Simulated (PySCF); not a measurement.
# What BP86 and PBE0 cost for AlNH3Br

AlNH3Br (SMILES [NH2][AlH][Br]) has 6 atoms, and is taken here as neutral and with spin multiplicity 1. A run at the PBE0/def2-SVP level (79 basis functions) took 68 s in PySCF, on 1 thread of an Intel Xeon at 2.5 GHz (Skylake/Cascade Lake).

Neighbour distances: Al–Br 2.26 Å, Al–N 1.76 Å, Al–H 1.57 Å, N–H 1.01 Å. Single points with forces, run with PySCF 2.14.0. Each run used 1 thread of an Intel Xeon at 2.5 GHz (Skylake/Cascade Lake).
- BP86 (3-21G, 50 functions): 33 s; energy −2859.47306 hartree, HOMO–LUMO gap 4.97 eV, dipole 3.11 D
- r²SCAN (pcseg-1, 74 functions): 1.9 min; energy −2872.84767 hartree, HOMO–LUMO gap 5.76 eV, dipole 2.41 D
- HF (def2-SVP, 79 functions): 17 s; energy −2870.20642 hartree, HOMO–LUMO gap 13.44 eV, dipole 2.42 D
- B3LYP (6-31G*, 75 functions; Cartesian functions): 63 s; energy −2872.97134 hartree, HOMO–LUMO gap 6.70 eV, dipole 2.61 D
- PBE0 (def2-SVP, 79 functions): 68 s; energy −2872.33255 hartree, HOMO–LUMO gap 7.24 eV, dipole 2.44 D

No ratio to BP86/3-21G is drawn for r²SCAN/pcseg-1, B3LYP/6-31G* or PBE0/def2-SVP, since the runs differ in settings. A busy host probably lengthened the runs of BP86/3-21G, r²SCAN/pcseg-1 and PBE0/def2-SVP.

The PBE0/def2-SVP run was launched with `OMP_NUM_THREADS=1 python calc.py`.

Times are wall-clock times, each measured once on a shared host, where other jobs can slow it. Results belong to these settings; their convergence is not shown here.
